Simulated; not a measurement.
# Timings for Al2Si3: PBE, MP2 and more

Al2Si3 has 5 atoms, and is taken here as neutral and with spin multiplicity 3, which need not be its ground state. A run at the MP2/def2-TZVP level (185 basis functions) finished in 4.8 s, on 4 threads of an Arm Neoverse V1, building on an earlier run. Every run below took under a minute.

Neighbour distances: Si–Si 2.27 to 2.60 Å, Al–Si 2.42 to 2.74 Å, Al–Al 2.70 Å. Single points, computed with an electronic-structure code. Settings: def2-TZVP (185 functions); unrestricted; no search from other starts; started from an earlier run. Each run used 4 threads of an Arm Neoverse V1.

| Method | Energy (hartree) | Correlation energy (hartree) | Wall time | Notes |
| --- | --- | --- | --- | --- |
| PBE-D4 | −1352.61950 | – | 3.7 s |  |
| r²SCAN-D4 | −1353.16606 | – | 12 s |  |
| HF | −1350.54300 | – | 9.5 s |  |
| PBE0-D4 | −1352.71836 | – | 6.5 s |  |
| r²SCAN0-D4 | −1353.13474 | – | 29 s |  |
| MP2 | −1350.97601 | −0.43299 | 4.8 s | 25 frozen orbitals |

No ratio to PBE-D4 is drawn for the higher levels, because of a start from an earlier run. ⟨S²⟩ of the unrestricted determinant reaches 2.60, against 2.00 for a pure spin state.

The MP2 run was launched with `dft run in.yaml --threads 4 --pin off --events-out ev --progress --plain --max-ram 4787MiB`.

Each time is the wall time of a single run on a host shared with other jobs, which makes it rough. The program was a development build of December 2026, and later builds may differ in speed. The results hold for the settings shown, and need not be converged.
